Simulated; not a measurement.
ZnIn26P27 at 2 levels of theory: results, times and hardware

The system is a supercell of composition ZnIn26P27. A run at the r²SCAN level (54 atoms, 2×2×2 k mesh) finished in 4.4 min, on 4 threads of an Arm Neoverse V1. Every run below took under five minutes.

Starting cell: 54 atoms, edges of 12.433 Å, angles of 60°, 25.17 Å³ per atom. Relaxation of the atoms, run with an electronic-structure code. Further output: populations and field gradients. Settings: plane waves to 420 eV with PAW; a 2×2×2 k mesh; spin-polarised. PBE took 4.0 min on 4 threads of an Arm Neoverse V1. Result: no gap.

Cell: 54 atoms, edges of 12.433 Å, angles of 60°, 25.17 Å³ per atom. Its atoms' positions may differ from those above. Single point with forces, stress, populations and field gradients, run with an electronic-structure code. Settings: plane waves to 500 eV with PAW; a 2×2×2 k mesh; spin-polarised. r²SCAN took 4.4 min on 4 threads of an Arm Neoverse V1. Result: no gap, pressure 1.0 GPa, largest force 0.052 eV/Å.

The r²SCAN run was launched with:
    dft run input.yaml --threads 4 --pin off --max-ram 10240MiB --backend cpu --events-out ev --progress --plain --runs-dir out

Times are wall-clock times, each measured once on a shared host, where other jobs can slow it. The times of the program are those of a development build of December 2026. With spin, its times can include a search for a lower state. Some runs may not have reached the lowest state. The results hold for the settings shown, and need not be converged.
